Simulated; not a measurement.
# The cost of calculations on CSZn2

CSZn2 has 4 atoms, and is taken here as neutral and with spin multiplicity 3, which need not be its ground state. A run at the r²SCAN-D4/def2-SVP level (94 basis functions) needed 2.1 s, on 2 threads of an Intel Xeon 6975P-C (Granite Rapids).

Neighbour distances: Zn–Zn 2.79 Å, Zn–S 2.35 Å, Zn–C 2.02 Å. Single points, run with an electronic-structure code. Settings: unrestricted. Hardware for each run: 2 threads of an Intel Xeon 6975P-C (Granite Rapids).
- r²SCAN-D4 (def2-SVP, 94 functions; no search from other starts): 2.1 s; energy −3994.19877 hartree
- HF (STO-3G, 50 functions): 29 s; energy −3945.47555 hartree

No ratio is drawn from the two times, since the runs differ in settings. ⟨S²⟩ of the unrestricted determinant reaches 4.94, against 2.00 for a pure spin state.

The r²SCAN-D4/def2-SVP run was launched with `dft run input.yaml --threads 2 --pin off --max-ram 4350MiB --events-out events.jsonl --progress --plain --runs-dir runs`.

Each time is the wall time of a single run on a shared host, where other jobs can slow it. The times of the program are those of a development build of December 2026. Unless noted, its times include a search for a lower state from other starts. Results belong to these settings; their convergence is not shown here.
